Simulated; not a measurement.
# Timings for C3H10BFO3: PBE, CCSD(T) and more

C3H10BFO3 has 18 atoms, and is taken here as neutral and with spin multiplicity 1. A run at the CCSD(T)/def2-TZVPP level finished in 20 s, on one NVIDIA H100 GPU and 2 threads of an AMD EPYC 7R13 (Zen 3).

Neighbour distances: C–O 1.41 to 1.42 Å, B–O 1.35 to 1.38 Å, F–H 0.94 Å, C–H 1.10 Å. No bond of normal length joins C3H9BO3 and HF, which come within 1.63 Å. Single points, computed with an electronic-structure code. Settings: def2-TZVPP.

| Method | Energy (hartree) | Dipole (D) | Wall time | Hardware | Notes |
| --- | --- | --- | --- | --- | --- |
| LDA | −467.38253 | 3.00 | 2.4 s | 8 threads, AMD EPYC 7R43 (Zen 3) | also forces |
| PBE-D4 | −470.50282 | 2.91 | 3.2 s | 8 threads, AMD EPYC 7R43 (Zen 3) | also forces |
| B97M-V | −470.94344 | 2.88 | 11 s | 8 threads, AMD EPYC 7R43 (Zen 3) | also forces |
| r²SCAN-D4 | −470.79731 | 2.95 | 5.2 s | 8 threads, AMD EPYC 7R43 (Zen 3) | also forces |
| B3LYP-D4 | −471.07499 | 2.96 | 6.3 s | 8 threads, AMD EPYC 7R43 (Zen 3) | also forces |
| PBE0-D4 | −470.52816 | 2.96 | 6.5 s | 8 threads, AMD EPYC 7R43 (Zen 3) | also forces |
| ωB97M-V | −470.86636 | 2.94 | 13 s | 8 threads, AMD EPYC 7R43 (Zen 3) | also forces |
| PBE-QIDH | −470.46082 | – | 9.1 s | 8 threads, AMD EPYC 7R43 (Zen 3) |  |
| MP2 | −470.07578 | – | 6.3 s | 8 threads, AMD EPYC 7R43 (Zen 3) |  |
| CCSD(T) | −470.18193 | – | 20 s | 1 × NVIDIA H100 + 2 threads, AMD EPYC 7R13 (Zen 3) |  |

On like hardware and at like settings, r²SCAN-D4 took about 1.6 times as long as PBE-D4, and ωB97M-V about 4.0 times. No ratio to PBE-D4 is drawn for PBE-QIDH, MP2 or CCSD(T), since the runs differ in hardware or settings.

The MP2 run was launched with `dft run input.yaml --threads 8 --pin off --max-ram 18432MiB --backend cpu --events-out ev --progress --plain --runs-dir out`.

Times are wall-clock times, each measured once on a host shared with other jobs, which makes it rough. Other jobs may have used the GPU too. The program was a development build of December 2026, and later builds may differ in speed. Unless noted, its times include a search for a lower state from other starts. The results hold for the settings shown, and need not be converged.
